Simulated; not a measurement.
# The cost of calculations on CoN3H6

CoN3H6 has 10 atoms, and is taken here with a charge of +1 and with spin multiplicity 6, which need not be its ground state. A run at the PBE0-D4/def2-TZVP level (174 basis functions) finished in 6.5 s, on 4 threads of an Intel Xeon 6975P-C (Granite Rapids).

Neighbour distances: Co–N 1.82 Å, N–H 1.02 Å. Single points, run with an electronic-structure code. Settings: def2-TZVP (174 functions); unrestricted; no search from other starts. Hardware for each run: 4 threads of an Intel Xeon 6975P-C (Granite Rapids).
- PBE-D4 (started from an earlier run): 2.4 s; energy −1550.01446 hartree
- r²SCAN-D4 (started from an earlier run): 4.1 s; energy −1550.34393 hartree
- PBE0-D4: 6.5 s; energy −1549.97540 hartree

No ratio to PBE-D4 is drawn for r²SCAN-D4 or PBE0-D4, because of different settings or a start from an earlier run.

The PBE0-D4 run was launched with `dft run in.yaml --threads 4 --pin off --events-out ev --progress --plain --max-ram 4787MiB`.

Times are wall-clock times, each measured once on a host shared with other jobs, which makes it rough. The program was a development build of December 2026, and later builds may differ in speed. Results belong to these settings; their convergence is not shown here.
